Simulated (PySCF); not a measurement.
# How long does PBE0 take for C6H14N?

C6H14N (SMILES C[NH+](C)CC1CC1) has 21 atoms, and is taken here with a charge of +1 and with spin multiplicity 1. An NMR calculation at the PBE0/pcSseg-1 level (189 basis functions) needed 33 s in PySCF, on 1 thread of an AMD EPYC 7B13 (Zen 3). Every run below took under a minute.

Neighbour distances: C–N 1.47 to 1.50 Å, C–C 1.49 to 1.51 Å, N–H 1.03 Å, C–H 1.08 to 1.09 Å. NMR calculations, computed with PySCF 2.14.0 (with in-house routines). Settings: density fitting. Hardware for each run: 1 thread of an AMD EPYC 7B13 (Zen 3).
- OPBE (6-31++G**, 210 functions): 48 s; mean C shielding 168.3 ppm, mean H shielding 29.34 ppm, HOMO–LUMO gap 6.48 eV
- PBE0 (pcSseg-1, 189 functions; also field gradients and fields on a grid): 33 s; mean C shielding 156.2 ppm, mean H shielding 29.28 ppm, HOMO–LUMO gap 8.88 eV

No ratio is drawn from the two times, since the runs differ in settings.

Each time is the wall time of a single run on a shared host, where other jobs can slow it. Results belong to these settings; their convergence is not shown here.
